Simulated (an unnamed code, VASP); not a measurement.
# What PBE and r²SCAN cost for H15O5F5

The system is a disordered cell of composition H15O5F5. A run at the r²SCAN-D3(BJ) level (25 atoms, 1×1×1 k mesh) took 2.9 min in VASP, with 1 MPI rank on an Intel Xeon Platinum 8488C (Sapphire Rapids).

Starting cell: 25 atoms, edges of 6.350 Å, angles of 90°, 10.24 Å³ per atom. Relaxation of the atoms, run with the unnamed code. Further output: fields on a grid. Settings: plane waves to 420 eV with PAW; a 1×1×1 k mesh; no spin polarisation; PBE-D3(BJ). Result: gap 5.37 eV.

Another structure of this composition: 25 atoms, edges of 7.465 Å, angles of 90°, 16.64 Å³ per atom. Single point with forces and stress, computed with VASP 6.6.1. Settings: plane waves to 520 eV with PAW (F, H, O); a 1×1×1 k mesh; no spin polarisation. r²SCAN-D3(BJ) took 2.9 min with 1 MPI rank on an Intel Xeon Platinum 8488C (Sapphire Rapids). Result: pressure −0.1 GPa, largest force 4.642 eV/Å.

The forces show that the atoms are well away from equilibrium. The time of r²SCAN-D3(BJ) includes a first step with PBE, which took 36 s.

Each step of the r²SCAN-D3(BJ) run was launched with `mpirun -np 1 vasp_gam > vasp.out`.

Each time is the wall time of a single run on a host shared with other jobs, which makes it rough. Gaps lie between the cell's highest filled and lowest empty level on the k mesh. The 1×1×1 mesh is coarse, and a denser one would cost more. Results belong to these settings; their convergence is not shown here.
